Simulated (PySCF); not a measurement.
# What r²SCAN and CAM-B3LYP cost for HgNH6

HgNH6 has 8 atoms, and is taken here with a charge of −1 and with spin multiplicity 1. A run at the CAM-B3LYP level (76 basis functions) took 2.7 s in PySCF, on 2 threads of an Arm Neoverse V2, building on an earlier run. Every run below took under ten seconds.

Neighbour distances: Hg–H 1.78 Å, N–H 1.02 Å. No bond of normal length joins HgH3 and NH3, which come within 2.87 Å. Single points with forces, run with PySCF 2.14.0. Settings: Hg def2-SVP with ECP60, H def2-SVP, N def2-SVP (76 functions); density fitting; started from an earlier run. Each one ran with 2 threads of an Arm Neoverse V2.
- r²SCAN: 3.4 s; energy −211.75668 hartree, HOMO–LUMO gap 4.24 eV
- CAM-B3LYP: 2.7 s; energy −211.65587 hartree, HOMO–LUMO gap 7.31 eV

No ratio is drawn from the two times, because of a start from an earlier run. The highest filled level lies above zero in at least one run, where the extra charge is then held only by the finite basis.

The CAM-B3LYP run was launched with `OMP_NUM_THREADS=2 python run.py`.

Each time is the wall time of a single run on a host shared with other jobs, which makes it rough. The results hold for the settings shown, and need not be converged.
